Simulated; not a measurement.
# What PBE and r²SCAN cost for ZrRe2

The system is a crystal of composition ZrRe2. A relaxation of cell and atoms at the r²SCAN level (12 atoms, 9×9×4 k mesh) took 2.6 min, on 4 threads of an Arm Neoverse V1. Every run below took under five minutes.

Starting cell: 12 atoms, space group P6_3/mmc, edges of 5.293, 5.293 and 8.682 Å, angles of 90°, 90° and 120°, 17.56 Å³ per atom. Relaxations of cell and atoms, computed with an electronic-structure code. Settings: a 9×9×4 k mesh; no spin polarisation. Hardware for each run: 4 threads of an Arm Neoverse V1.
- PBE-D3(BJ) (plane waves to 420 eV with PAW): 86 s; relaxed volume 17.17 Å³/atom, no gap
- PBEsol (plane waves to 420 eV with PAW): 73 s; relaxed volume 17.07 Å³/atom, no gap
- r²SCAN (plane waves to 500 eV with PAW): 2.6 min; relaxed volume 17.36 Å³/atom, no gap

No ratio to PBE-D3(BJ) is drawn for r²SCAN, since the runs differ in settings.

The r²SCAN run was launched with `dft run input.yaml --threads 4 --pin off --max-ram 10240MiB --backend cpu --events-out ev --progress --plain --runs-dir out`.

Each time is the wall time of a single run on a host shared with other jobs, which makes it rough. The times of the program are those of a development build of December 2026. The results hold for the settings shown, and need not be converged.
